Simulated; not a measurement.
# GeSiNH7: results and run times by method

GeSiNH7 (SMILES N[SiH2][GeH3]) has 10 atoms, and is taken here as neutral and with spin multiplicity 1. A run at the CCSD(T)/def2-TZVPP level (219 basis functions) finished in 2.3 min, on 2 threads of an Arm Neoverse V1. Every run below took under five minutes.

Neighbour distances include: Ge–Si 2.38 Å, Si–N 1.72 Å, Ge–H 1.54 Å, Si–H 1.49 to 1.50 Å. Single points, run with an electronic-structure code. Hardware for each run: 2 threads of an Arm Neoverse V1.

| Method | Basis | Energy (hartree) | Correlation energy (hartree) | HOMO–LUMO gap (eV) | Dipole (D) | Wall time | Notes |
| --- | --- | --- | --- | --- | --- | --- | --- |
| LDA | def2-TZVPP (219 functions) | −2420.68083 | – | 5.10 | – | 1.6 s |  |
| revPBE-D4 | def2-TZVPP (219 functions) | −2425.28851 | – | 5.22 | – | 2.8 s |  |
| B97M-V | def2-TZVPP (219 functions) | −2425.04213 | – | 5.71 | – | 13 s |  |
| r²SCAN-D4 | def2-TZVPP (219 functions) | −2425.44297 | – | 5.84 | 1.60 | 6.5 s | also forces |
| HSE06-D4 | def2-TZVPP (219 functions) | −2425.05284 | – | 6.54 | – | 4.4 s |  |
| PBE0-D4 | def2-TZVPP (219 functions) | −2425.06306 | – | 7.32 | – | 4.0 s |  |
| r²SCANh-D4 | def2-TZVPP (219 functions) | −2425.43125 | – | 6.61 | – | 7.5 s |  |
| PBE-QIDH | def2-TZVPP (219 functions) | −2424.63914 | – | – | – | 7.5 s | 15 frozen orbitals |
| MP2 | def2-QZVPP (426 functions) | −2423.83686 | −0.90039 | – | – | 36 s | 15 frozen orbitals |
| RPA@PBE | def2-TZVPP (219 functions) | −2423.87038 | −1.04361 | – | – | 6.5 s | 15 frozen orbitals |
| CCSD(T) | def2-TZVPP (219 functions) | −2423.55612 | −0.67409 | – | – | 2.3 min | 15 frozen orbitals |

On like hardware and at like settings, PBE-QIDH/def2-TZVPP took about 4.6 times as long as LDA/def2-TZVPP, RPA@PBE/def2-TZVPP about 3.9 times and CCSD(T)/def2-TZVPP about 82 times. No ratio to LDA/def2-TZVPP is drawn for r²SCAN-D4/def2-TZVPP or MP2/def2-QZVPP, since the runs differ in settings.

The CCSD(T)/def2-TZVPP run was launched with `dft run in.yaml --threads 2 --pin off --events-out ev --progress --plain --max-ram 4352MiB`.

Times are wall-clock times, each measured once on a shared host, where other jobs can slow it. The program was a development build of December 2026, and later builds may differ in speed. Unless noted, its times include a search for a lower state from other starts. Results belong to these settings; their convergence is not shown here.
